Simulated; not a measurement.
# What PBE and r²SCAN cost for LiAl

The system is a crystal of composition LiAl. A relaxation of cell and atoms at the r²SCAN level (4 atoms, 12×12×12 k mesh) needed 20 s, on 1 thread of an Arm Neoverse V2. Every run below took under a minute.

Starting cell: 4 atoms, space group Fd-3m, edges of 4.474 Å, angles of 60°, 15.83 Å³ per atom. Relaxations of cell and atoms, run with an electronic-structure code. Settings: a 12×12×12 k mesh; no spin polarisation.
- PBE (plane waves to 420 eV with PAW): 12 s on 1 thread of an Arm Neoverse V1; relaxed volume 16.05 Å³/atom, no gap
- r²SCAN (plane waves to 500 eV with PAW): 20 s on 1 thread of an Arm Neoverse V2; relaxed volume 15.98 Å³/atom, no gap

No ratio is drawn from the two times, since the runs differ in hardware and settings.

The r²SCAN run was launched with `dft run input.yaml --threads 1 --pin off --max-ram 2560MiB --backend cpu --events-out ev --progress --plain --runs-dir out`.

Times are wall-clock times, each measured once on a host shared with other jobs, which makes it rough. The times of the program are those of a development build of December 2026. Results belong to these settings; their convergence is not shown here.
